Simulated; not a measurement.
# Timings for Ta24O59Cl: PBEsol and r²SCAN

The system is a supercell of composition Ta24O59Cl with a charge of −1 per cell. A run at the r²SCAN level (84 atoms, 1×1×1 k mesh) took 10 s, on one NVIDIA H100 GPU and 4 threads of an AMD EPYC 7R13 (Zen 3). Every run below took under a minute.

Cell: 84 atoms, edges of 13.272, 13.272 and 10.709 Å, angles of 90°, 90° and 50.9°, 17.42 Å³ per atom. Single points with forces, computed with an electronic-structure code. Settings: a 1×1×1 k mesh; no spin polarisation. Hardware for each run: one NVIDIA H100 GPU and 4 threads of an AMD EPYC 7R13 (Zen 3).
- PBEsol (plane waves to 420 eV with PAW (an earlier set); started from an earlier run): 5.8 s; gap 0.02 eV, largest force 0.021 eV/Å
- r²SCAN (plane waves to 500 eV with PAW (an earlier set)): 10 s; gap 0.02 eV, largest force 0.173 eV/Å

No cost ratio is given, since the runs differ in settings.

Each time is the wall time of a single run on a host shared with other jobs, which makes it rough. Other jobs may have used the GPU too. The program was a development build of December 2026, and later builds may differ in speed. Gaps lie between the cell's highest filled and lowest empty level on the k mesh. Results belong to these settings; their convergence is not shown here.
